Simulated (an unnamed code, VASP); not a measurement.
# The cost of calculations on In5Sb5

The system is a slab of composition In5Sb5. A run at the HSE06 level (10 atoms, 4×4×1 k mesh) finished in 12 min in the unnamed code, on 5 threads of an Intel Xeon at 2.3 GHz.

Cell: 10 atoms, edges of 6.521, 4.611 and 25.774 Å, angles of 90°. Single point, computed with the unnamed code. Settings: plane waves to 420 eV with PAW (an earlier set); a 4×4×1 k mesh; no spin polarisation. HSE06 took 12 min on 5 threads of an Intel Xeon at 2.3 GHz. Result: gap 1.09 eV.

Another structure of this composition, at the start: 10 atoms, edges of 4.635, 6.555 and 24.270 Å, angles of 90°. Relaxation of the atoms, computed with the unnamed code. Settings: plane waves to 500 eV with PAW; an 8×6×1 k mesh; no spin polarisation. r²SCAN took 5.2 min on 2 threads of an AMD EPYC 9R45 (Zen 5). Result: gap 0.84 eV.

Another structure of this composition: 10 atoms, edges of 6.521, 4.611 and 25.222 Å, angles of 90°. Single point with forces and stress, computed with VASP 6.6.1. Settings: plane waves to 520 eV with PAW (In_d, Sb); a 6×8×1 k mesh; no spin polarisation; PBEsol. Result: gap 0.55 eV, largest force 0.014 eV/Å.

The HSE06 run was launched with `dft run input.yaml --threads 5 --pin off --max-ram 7168MiB --backend cpu --events-out ev --progress --plain --runs-dir out`.

Each time is the wall time of a single run on a shared host, where other jobs can slow it. The unnamed code was a development build of December 2026, and later builds may differ in speed. Gaps lie between the cell's highest filled and lowest empty level on the k mesh. Results belong to these settings; their convergence is not shown here.
